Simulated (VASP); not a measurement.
# What PBE and r²SCAN cost for CsCa7F16

The system is a supercell of composition CsCa7F16 with a charge of −1 per cell. A run at the r²SCAN level (24 atoms, 3×3×3 k mesh) finished in 17 min in VASP, with 1 MPI rank on an AMD EPYC 9R45 (Zen 5).

Cell: 24 atoms, edges of 7.724 Å, angles of 60°, 13.58 Å³ per atom. Single points with forces and stress, computed with VASP 6.6.1. Settings: plane waves to 520 eV with PAW (Ca_sv, Cs_sv, F); a 3×3×3 k mesh; no spin polarisation. Hardware for each run: 1 MPI rank on an AMD EPYC 9R45 (Zen 5).
- PBE: 8.7 min; largest force 0.016 eV/Å
- r²SCAN (also field gradients): 17 min; largest force 0.076 eV/Å

No cost ratio is given, since the runs differ in settings. The time of r²SCAN includes a first step with PBE, which took 3.9 min.

Each step of the r²SCAN run was launched with `mpirun -np 1 vasp_std > vasp.out`.

Times are wall-clock times, each measured once on a shared host, where other jobs can slow it. Results belong to these settings; their convergence is not shown here.
